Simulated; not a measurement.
# What PBE and CCSD(T) cost for CoCl

CoCl has 2 atoms, and is taken here with a charge of +1 and with spin multiplicity 4, which need not be its ground state. A run at the CCSD(T)/def2-QZVPP level (170 basis functions) needed 25 s, on one NVIDIA H100 GPU and 2 threads of an AMD EPYC 7R13 (Zen 3). Every run below took under five minutes.

Neighbour distances: Co–Cl 2.17 Å. Single points, run with an electronic-structure code. Settings: unrestricted.

| Method | Basis | Energy (hartree) | Correlation energy (hartree) | Wall time | Hardware | Notes |
| --- | --- | --- | --- | --- | --- | --- |
| PBE | def2-SVP (49 functions) | −1841.90781 | – | 27 s | 1 thread, AMD EPYC |  |
| revPBE | def2-SVP (49 functions) | −1842.15711 | – | 26 s | 1 thread, AMD EPYC |  |
| r²SCAN | def2-SVP (49 functions) | −1842.29656 | – | 2.2 min | 1 thread, AMD EPYC |  |
| HF | def2-SVP (49 functions) | −1840.33670 | – | 29 s | 1 thread, AMD EPYC |  |
| B3LYP | def2-SVP (49 functions) | −1842.38797 | – | 30 s | 1 thread, AMD EPYC |  |
| PBE0 | def2-SVP (49 functions) | −1841.95745 | – | 24 s | 1 thread, AMD EPYC |  |
| ωB97M-V | def2-SVP (49 functions) | −1842.23995 | – | 1.8 min | 1 thread, AMD EPYC |  |
| B2PLYP | def2-SVP (49 functions) | −1841.88064 | – | 44 s | 1 thread, AMD EPYC | 14 frozen orbitals |
| MP2 | def2-SVP (49 functions) | −1840.73306 | −0.39635 | 27 s | 1 thread, AMD EPYC | no frozen orbitals |
| RPA@PBE | def2-SVP (49 functions) | −1840.76280 | −0.54290 | 39 s | 1 thread, AMD EPYC | 14 frozen orbitals |
| CCSD(T) | def2-SVP (49 functions) | −1840.62833 | −0.29162 | 2.3 min | 1 thread, AMD EPYC | 14 frozen orbitals |
| CCSD(T) | def2-QZVPP (170 functions) | −1841.20707 | −0.47999 | 25 s | 1 × NVIDIA H100 + 2 threads, AMD EPYC 7R13 (Zen 3) | 14 frozen orbitals |
| CCSDT(Q) | def2-SVP (49 functions) | −1840.63111 | −0.29440 | 4.6 min | 1 thread, AMD EPYC | 14 frozen orbitals |

No ratio to PBE/def2-SVP is drawn for the higher levels, because of different hardware or settings or searches for a lower state. CCSDT(Q)/def2-SVP lies 2.78 millihartree below CCSD(T)/def2-SVP. The T1 diagnostic reaches 0.047, so coupled cluster is less dependable here than usual. A busy host probably lengthened the run of HF/def2-SVP.

The CCSD(T)/def2-QZVPP run was launched with `dft run in.yaml --threads 2 --pin off --events-out ev --progress --plain --max-ram 15360MiB --backend cuda --devices 0, --max-vram 18GiB`.

Each time is the wall time of a single run on a shared host, where other jobs can slow it. Other jobs may have used the GPU too. The times of the program are those of a development build of December 2026. Unless noted, its times include a search for a lower state from other starts. Results belong to these settings; their convergence is not shown here.
